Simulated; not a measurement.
# Li31BF32 at 2 levels of theory: results, times and hardware

The system is a supercell of composition Li31BF32 with a charge of +1 per cell. A run at the HSE06 level (64 atoms, 1×1×1 shifted k mesh) took 2.8 min, on 7 threads of an Arm Neoverse V2.

Starting cell: 64 atoms, edges of 8.015 Å, angles of 90°, 8.05 Å³ per atom. Relaxation of the atoms, computed with an electronic-structure code. Further output: populations. Settings: plane waves to 420 eV with PAW; a 1×1×1 shifted k mesh; spin-polarised; symmetry off. PBEsol took 67 s on 7 threads of an Arm Neoverse V2. Result: gap 2.40 eV, net moment 1.00 μB.

Cell: 64 atoms, edges of 8.015 Å, angles of 90°, 8.05 Å³ per atom. Its atoms' positions may differ from those above. Single point with forces, populations and analysis of states, computed with an electronic-structure code. Settings: plane waves to 420 eV with PAW; a 1×1×1 shifted k mesh; spin-polarised; symmetry off. HSE06 took 2.8 min on 7 threads of an Arm Neoverse V2. Result: gap 4.52 eV, largest force 0.482 eV/Å, net moment 1.00 μB.

The HSE06 run was launched with `dft run in.yaml --threads 7 --pin off --max-ram 13300MiB --runs-dir r --events-out ev --progress --plain`.

Each time is the wall time of a single run on a host shared with other jobs, which makes it rough. The program was a development build of December 2026, and later builds may differ in speed. With spin, its times can include a search for a lower state. Gaps lie between the cell's highest filled and lowest empty level on the k mesh. The 1×1×1 mesh is coarse, and a denser one would cost more. The results hold for the settings shown, and need not be converged.
